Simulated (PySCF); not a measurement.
# The cost of calculations on C7H15F

C7H15F (SMILES CCC(F)(CC)CC) has 23 atoms, and is taken here as neutral and with spin multiplicity 1. An NMR calculation at the PBE0/pcSseg-1 level (211 basis functions) took 1.7 min in PySCF, on 1 thread of an Intel Xeon at 2.5 GHz. Every run below took under five minutes.

Neighbour distances: C–F 1.40 Å, C–C 1.52 to 1.53 Å, C–H 1.10 Å. NMR calculations, computed with PySCF 2.14.0 (with in-house routines). Settings: pcSseg-1 (211 functions); density fitting; continuum solvent, chloroform. Hardware for each run: 1 thread of an Intel Xeon at 2.5 GHz.

| Method | Mean C shielding (ppm) | Mean H shielding (ppm) | HOMO–LUMO gap (eV) | Wall time |
| --- | --- | --- | --- | --- |
| PBE0 | 154.0 | 30.13 | 9.95 | 1.7 min |
| WP04 | 139.0 | 30.40 | 9.71 | 2.0 min |
| ωB97X-D | 153.9 | 30.25 | 13.66 | 2.5 min |

Times are wall-clock times, each measured once on a shared host, where other jobs can slow it. Results belong to these settings; their convergence is not shown here.
